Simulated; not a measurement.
# Mg3O2 at 3 levels of theory: results, times and hardware

Mg3O2 has 5 atoms, and is taken here with a charge of −1 and with spin multiplicity 2. A run at the PBE0-D4/def2-TZVPD level (185 basis functions) needed 4.0 s, on 4 threads of an Arm Neoverse V2, building on an earlier run. Every run below took under ten seconds.

Neighbour distances: Mg–Mg 2.59 to 2.88 Å, Mg–O 1.87 to 2.07 Å. Single points, computed with an electronic-structure code. Settings: def2-TZVPD (185 functions); unrestricted; no search from other starts; started from an earlier run. Each run used 4 threads of an Arm Neoverse V2.
- PBE-D4: 2.7 s; energy −750.39544 hartree
- r²SCAN-D4: 7.0 s; energy −750.76413 hartree
- PBE0-D4: 4.0 s; energy −750.42785 hartree

No ratio to PBE-D4 is drawn for r²SCAN-D4 or PBE0-D4, because of a start from an earlier run. The highest filled level lies above zero in at least one run, where the extra charge is then held only by the finite basis. ⟨S²⟩ of the unrestricted determinant reaches 0.95, against 0.75 for a pure spin state.

The PBE0-D4 run was launched with `dft run in.yaml --threads 4 --pin off --events-out ev --progress --plain --max-ram 3916MiB`.

Each time is the wall time of a single run on a host shared with other jobs, which makes it rough. The times of the program are those of a development build of December 2026. Results belong to these settings; their convergence is not shown here.
